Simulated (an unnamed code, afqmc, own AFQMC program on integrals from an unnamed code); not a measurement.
# What PBE and CCSD(T) cost for GaAlH2

GaAlH2 has 4 atoms, and is taken here with a charge of +1 and with spin multiplicity 4, which need not be its ground state. A run at the CCSD(T)/def2-QZVPP level (219 basis functions) needed 14 s in the unnamed code, on one NVIDIA H100 GPU and 1 thread of an AMD EPYC 7R13 (Zen 3).

Neighbour distances: Ga–Al 2.48 Å, Ga–H 1.57 Å. Single points, run with the unnamed code.

| Method | Basis | Energy (hartree) | Correlation energy (hartree) | Wall time | Hardware | Notes |
| --- | --- | --- | --- | --- | --- | --- |
| LDA | cc-pVDZ (55 functions) | −2163.87711 | – | 5.5 s | 1 thread, AMD EPYC 7R13 (Zen 3) | unrestricted |
| PBE | cc-pVDZ (55 functions) | −2167.55501 | – | 8.5 s | 1 thread, AMD EPYC 7R13 (Zen 3) | unrestricted |
| r²SCAN | cc-pVDZ (55 functions) | −2167.95267 | – | 16 s | 1 thread, AMD EPYC 7R13 (Zen 3) | unrestricted |
| HF | cc-pVDZ (55 functions) | −2165.89750 | – | 2.7 s | 1 thread, AMD EPYC 7R13 (Zen 3) | unrestricted |
| B3LYP | cc-pVDZ (55 functions) | −2168.05329 | – | 4.4 s | 1 thread, AMD EPYC 7R13 (Zen 3) | unrestricted |
| PBE0 | cc-pVDZ (55 functions) | −2167.61887 | – | 4.2 s | 1 thread, AMD EPYC 7R13 (Zen 3) | unrestricted |
| ωB97M-V | cc-pVDZ (55 functions) | −2167.84637 | – | 8.0 s | 1 thread, AMD EPYC 7R13 (Zen 3) | unrestricted |
| B2PLYP | cc-pVDZ (55 functions) | −2167.44028 | – | 4.2 s | 1 thread, AMD EPYC 7R13 (Zen 3) | 19 frozen orbitals; unrestricted |
| CCSD(T) | cc-pVDZ (55 functions) | −2165.99095 | −0.09345 | 9.0 s | 1 thread, AMD EPYC 7R13 (Zen 3) | 19 frozen orbitals; unrestricted |
| CCSD(T) | def2-QZVPP (219 functions) | −2166.09632 | −0.11155 | 14 s | 1 × NVIDIA H100 + 1 thread, AMD EPYC 7R13 (Zen 3) | 19 frozen orbitals; unrestricted |
| CCSDT(Q) | cc-pVDZ (55 functions) | −2165.99215 | −0.09465 | 18 s | 1 thread, AMD EPYC 7R13 (Zen 3) | 19 frozen orbitals; unrestricted |
| CCSDTQ | 6-31G (46 functions) | −2165.62594 | −0.05965 | 35 s | 1 × NVIDIA H100 + 2 threads, AMD EPYC 7R13 (Zen 3) | 19 frozen orbitals; unrestricted |
| full CI | 6-31G (46 functions) | −2165.62582 | – | 42 s | 1 × NVIDIA H100 + 2 threads, AMD EPYC 7R13 (Zen 3) | 19 frozen orbitals; restricted open-shell |

No ratio to PBE/cc-pVDZ is drawn for the higher levels, because of different hardware or settings or searches for a lower state. CCSDT(Q)/cc-pVDZ lies 1.20 millihartree below CCSD(T)/cc-pVDZ.

The geometry is the same as above. Single point, computed with afqmc (an in-house AFQMC program). Settings: cc-pVDZ (55 functions); unrestricted; 7 correlated electrons; integrals made beforehand. AFQMC/CISD (phaseless, with the CISD trial state; statistical error 0.16 millihartree) result: energy −2165.99192 hartree.

The CCSD(T)/def2-QZVPP run was launched with `dft run in.yaml --threads 1 --pin off --events-out ev --progress --plain --max-ram 16896MiB --backend cuda --devices 0, --max-vram 18GiB`.

Times are wall-clock times, each measured once on a host shared with other jobs, which makes it rough. Other jobs may have used the GPU too. The unnamed code was a development build of December 2026, and later builds may differ in speed. Unless noted, its times include a search for a lower state from other starts. The results hold for the settings shown, and need not be converged.
